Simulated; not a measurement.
# Timings for GeSiH: PBE, CCSDTQ and more

GeSiH has 3 atoms, and is taken here as neutral and with spin multiplicity 6, which need not be its ground state. A run at the CCSDTQ/cc-pVDZ level (50 basis functions) finished in 24 s, on one NVIDIA H100 GPU and 2 threads of an AMD EPYC 7R13 (Zen 3). Every run below took under a minute.

Neighbour distances: Ge–Si 2.39 Å, Ge–H 1.59 Å. Single points, run with an electronic-structure code. Settings: unrestricted.

| Method | Basis | Energy (hartree) | Correlation energy (hartree) | Dipole (D) | Wall time | Hardware | Notes |
| --- | --- | --- | --- | --- | --- | --- | --- |
| PBE | cc-pVDZ (50 functions) | −2366.36930 | – | – | 1.2 s | 1 thread, AMD EPYC 7R13 (Zen 3) |  |
| r²SCAN | cc-pVDZ (50 functions) | −2366.80172 | – | 1.08 | 3.3 s | 1 thread, AMD EPYC 7R13 (Zen 3) | also forces |
| HF | cc-pVDZ (50 functions) | −2364.69023 | – | – | 0.72 s | 1 thread, AMD EPYC 7R13 (Zen 3) |  |
| B3LYP | cc-pVDZ (50 functions) | −2366.88830 | – | – | 1.7 s | 1 thread, AMD EPYC 7R13 (Zen 3) |  |
| HSE06 | cc-pVDZ (50 functions) | −2366.44813 | – | – | 2.0 s | 1 thread, AMD EPYC 7R13 (Zen 3) |  |
| PBE0 | cc-pVDZ (50 functions) | −2366.45356 | – | 1.23 | 2.1 s | 1 thread, AMD EPYC 7R13 (Zen 3) | also forces |
| B2PLYP | cc-pVDZ (50 functions) | −2366.28397 | – | – | 2.1 s | 1 thread, AMD EPYC 7R13 (Zen 3) | 19 frozen orbitals |
| RPA@PBE | cc-pVDZ (50 functions) | −2364.89450 | −0.23369 | – | 1.5 s | 1 thread, AMD EPYC 7R13 (Zen 3) | 19 frozen orbitals |
| CCSD(T) | cc-pVDZ (50 functions) | −2364.82498 | −0.13475 | – | 3.0 s | 1 thread, AMD EPYC 7R13 (Zen 3) | 19 frozen orbitals; also forces |
| CCSD(T) | cc-pVTZ (91 functions) | −2364.93393 | −0.16428 | – | 17 s | 1 thread, AMD EPYC 7R13 (Zen 3) | 19 frozen orbitals; also forces |
| CCSDT(Q) | cc-pVDZ (50 functions) | −2364.82642 | −0.13619 | – | 8.5 s | 1 thread, AMD EPYC 7R13 (Zen 3) | 19 frozen orbitals |
| CCSDTQ | cc-pVDZ (50 functions) | −2364.82646 | −0.13623 | – | 24 s | 1 × NVIDIA H100 + 2 threads, AMD EPYC 7R13 (Zen 3) | 19 frozen orbitals |

No ratio to PBE/cc-pVDZ is drawn for the higher levels, because of different hardware or settings or searches for a lower state. CCSDTQ/cc-pVDZ lies 1.48 millihartree below CCSD(T)/cc-pVDZ.

The CCSDTQ/cc-pVDZ run was launched with `dft run in.yaml --threads 2 --pin off --events-out ev --progress --plain --max-ram 24576MiB --backend cuda --devices 0, --max-vram 18GiB`.

Times are wall-clock times, each measured once on a host shared with other jobs, which makes it rough. Other jobs may have used the GPU too. The program was a development build of December 2026, and later builds may differ in speed. Unless noted, its times include a search for a lower state from other starts. The results hold for the settings shown, and need not be converged.
